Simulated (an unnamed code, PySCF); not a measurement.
# How long does CCSD(T) take for C4H9BO?

C4H9BO (SMILES COBC1CC1) has 15 atoms, and is taken here as neutral and with spin multiplicity 1. A run at the CCSD(T)/def2-SVP level (129 basis functions) needed 30 s in the unnamed code, on 2 threads of an Intel Xeon at 2.7 GHz.

Neighbour distances include: C–O 1.41 Å, B–O 1.35 Å, C–C 1.49 to 1.53 Å, B–C 1.55 Å. Single points, computed with the unnamed code. Each one ran with 2 threads of an Intel Xeon at 2.7 GHz.
- MP2 (def2-TZVPP, 312 functions; 6 frozen orbitals): 11 s; energy −257.38252 hartree, correlation energy −1.01534 hartree
- CCSD(T) (def2-SVP, 129 functions; 6 frozen orbitals): 30 s; energy −256.99556 hartree, correlation energy −0.91426 hartree

No cost ratio is given, since the runs differ in settings.

Another geometry was used too. Neighbour distances include: C–O 1.40 Å, B–O 1.33 Å, C–C 1.48 to 1.51 Å, B–C 1.56 Å. NMR calculation, computed with PySCF 2.14.0 (with in-house routines). Settings: 6-31++G** (162 functions); density fitting; X3LYP. Result: mean C shielding 174.2 ppm, mean H shielding 29.59 ppm, HOMO–LUMO gap 7.40 eV.

Another geometry was used too. Neighbour distances include: C–O 1.41 Å, B–O 1.33 Å, C–C 1.49 to 1.51 Å, B–C 1.57 Å. Single point, run with the unnamed code. Settings: def2-SVP (129 functions); no search from other starts. r²SCAN-D4 took 2.9 s on 2 threads of an Intel Xeon at 2.7 GHz. Result: energy −257.57346 hartree.

The CCSD(T)/def2-SVP run was launched with `dft run input.yaml --threads 2 --pin off --max-ram 4350MiB --events-out events.jsonl --progress --plain --runs-dir runs`.

Times are wall-clock times, each measured once on a shared host, where other jobs can slow it. The unnamed code was a development build of December 2026, and later builds may differ in speed. Unless noted, its times include a search for a lower state from other starts. Results belong to these settings; their convergence is not shown here.
